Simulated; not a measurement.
# How long does CCSD(T) take for C5H3FN2?

C5H3FN2 (SMILES N#Cc1c[nH]cc1F) has 11 atoms, and is taken here as neutral and with spin multiplicity 1. A run at the CCSD(T)/def2-SVP level (127 basis functions) took 29 s, on 2 threads of an Intel Xeon at 2.7 GHz. Every run below took under a minute.

Neighbour distances include: C–F 1.33 Å, C–N 1.16 to 1.38 Å, C–C 1.38 to 1.43 Å, N–H 1.01 Å. Single points, computed with an electronic-structure code. Each one ran with 2 threads of an Intel Xeon at 2.7 GHz.

| Method | Basis | Energy (hartree) | Correlation energy (hartree) | Wall time | Notes |
| --- | --- | --- | --- | --- | --- |
| MP2 | def2-TZVPP (290 functions) | −400.94838 | −1.40613 | 15 s | 8 frozen orbitals |
| CCSD(T) | def2-SVP (127 functions) | −400.28965 | −1.20916 | 29 s | 8 frozen orbitals |

No cost ratio is given, since the runs differ in settings.

Another geometry was used too. Neighbour distances include: C–F 1.33 Å, C–N 1.15 to 1.36 Å, C–C 1.37 to 1.42 Å, N–H 1.01 Å. Single point, run with an electronic-structure code. Settings: def2-SVP (127 functions); no search from other starts. r²SCAN-D4 took 1.7 s on 2 threads of an Intel Xeon at 2.7 GHz. Result: energy −401.13560 hartree.

The CCSD(T)/def2-SVP run was launched with `dft run input.yaml --threads 2 --pin off --max-ram 4350MiB --events-out events.jsonl --progress --plain --runs-dir runs`.

Times are wall-clock times, each measured once on a shared host, where other jobs can slow it. The program was a development build of December 2026, and later builds may differ in speed. Unless noted, its times include a search for a lower state from other starts. The results hold for the settings shown, and need not be converged.
